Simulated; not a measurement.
The cost of calculations on Sc3Nb

The system is a crystal of composition Sc3Nb. A relaxation of cell and atoms at the r²SCAN level (4 atoms, 14×14×14 k mesh) needed 5.3 min, on 1 thread of an Arm Neoverse V2.

Starting cell: 4 atoms, space group I4/mmm, edges of 5.458 Å, angles of 131.8°, 131.8° and 70.6°, 22.15 Å³ per atom. Relaxations of cell and atoms, computed with an electronic-structure code. Further output: fields on a grid. Settings: a 14×14×14 k mesh; no spin polarisation.

Method  Basis        Relaxed volume (Å³/atom)  Gap (eV)  Wall time  Hardware
PBE     PAW, 420 eV  22.05                     none      72 s       1 thread, Intel Xeon 6975P-C (Granite Rapids)
r²SCAN  PAW, 500 eV  22.19                     none      5.3 min    1 thread, Arm Neoverse V2

No ratio is drawn from the two times, since the runs differ in hardware and settings.

The r²SCAN run was launched with:
    dft run input.yaml --threads 1 --pin off --max-ram 3072MiB --backend cpu --events-out ev --progress --plain --runs-dir out

Times are wall-clock times, each measured once on a host shared with other jobs, which makes it rough. The times of the program are those of a development build of December 2026. The results hold for the settings shown, and need not be converged.
